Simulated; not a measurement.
The cost of calculations on Ta2Nb3B

The system is a crystal of composition Ta2Nb3B. A run at the r²SCAN level (6 atoms, 14×14×14 k mesh) finished in 46 s, on 1 thread of an Intel Xeon 6975P-C (Granite Rapids). Every run below took under five minutes.

Cell: 6 atoms, space group I4/mmm, edges of 9.653 Å, angles of 160.5°, 160.5° and 27.7°, 16.73 Å³ per atom. Single points with forces and stress, computed with an electronic-structure code. Settings: a 14×14×14 k mesh; no spin polarisation. Each run used 1 thread of an Intel Xeon 6975P-C (Granite Rapids).

Method  Basis        Gap (eV)  Pressure (GPa)  Largest force (eV/Å)  Wall time  Notes
PBE     PAW, 420 eV  none      0.0             0.006                 1.9 min    also bands on a path, DOS, Bader charges, populations and fields on a grid
r²SCAN  PAW, 500 eV  none      −1.4            0.108                 46 s

No ratio is drawn from the two times, since the runs differ in settings.

The r²SCAN run was launched with:
    dft run input.yaml --threads 1 --pin off --max-ram 2560MiB --backend cpu --events-out ev --progress --plain --runs-dir out

Each time is the wall time of a single run on a shared host, where other jobs can slow it. The program was a development build of December 2026, and later builds may differ in speed. Results belong to these settings; their convergence is not shown here.
